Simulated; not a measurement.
# How long does r²SCAN take for CH4Si2?

CH4Si2 (SMILES [SiH-]=[C][SiH3]) has 7 atoms, and is taken here with a charge of −1 and with spin multiplicity 2. A run at the r²SCAN-D4/def2-SVPD level (100 basis functions) needed 3.3 s, on 2 threads of an Arm Neoverse V2. Every run below took under ten seconds.

Neighbour distances: Si–C 1.75 to 1.82 Å, Si–H 1.51 to 1.54 Å. Single points, run with an electronic-structure code. Settings: unrestricted. Each one ran with 2 threads of an Arm Neoverse V2.
- r²SCAN-D4 (def2-SVPD, 100 functions; no search from other starts): 3.3 s; energy −619.10302 hartree
- HF (STO-3G, 27 functions): 0.32 s; energy −610.53801 hartree

No ratio is drawn from the two times, since the runs differ in settings. ⟨S²⟩ of the unrestricted determinant reaches 1.43, against 0.75 for a pure spin state.

The r²SCAN-D4/def2-SVPD run was launched with `dft run input.yaml --threads 2 --pin off --max-ram 4350MiB --events-out events.jsonl --progress --plain --runs-dir runs`.

Times are wall-clock times, each measured once on a shared host, where other jobs can slow it. The times of the program are those of a development build of December 2026. Unless noted, its times include a search for a lower state from other starts. The results hold for the settings shown, and need not be converged.
